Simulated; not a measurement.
# CH4FNSi: results and run times by method

CH4FNSi has 8 atoms, and is taken here with a charge of −1 and with spin multiplicity 2. A run at the PBE0-DH/def2-TZVPD level (193 basis functions) needed 34 s, on 2 threads of an Arm Neoverse V2. Every run below took under a minute.

Neighbour distances include: Si–F 1.60 Å, Si–N 1.72 Å, C–N 1.26 Å, Si–H 1.48 Å. Single point, computed with an electronic-structure code. Settings: cc-pVTZ (180 functions); unrestricted; no search from other starts. r²SCAN50 took 18 s on 2 threads of an Arm Neoverse V2. Result: energy −484.52315 hartree.

Another geometry was used too. Neighbour distances include: Si–F 1.57 Å, Si–N 1.74 Å, C–N 1.26 Å, Si–H 1.47 to 1.53 Å. The geometry need not be a minimum. Single point with forces, run with an electronic-structure code. Settings: def2-TZVPD (193 functions); unrestricted; scalar-relativistic. PBE0-DH (8 frozen orbitals) took 34 s on 2 threads of an Arm Neoverse V2. Result: energy −485.01668 hartree.

The PBE0-DH/def2-TZVPD run was launched with `dft run in.yaml --threads 2 --pin off --events-out ev --progress --plain --max-ram 4352MiB`.

Each time is the wall time of a single run on a host shared with other jobs, which makes it rough. The program was a development build of December 2026, and later builds may differ in speed. Unless noted, its times include a search for a lower state from other starts. Results belong to these settings; their convergence is not shown here.
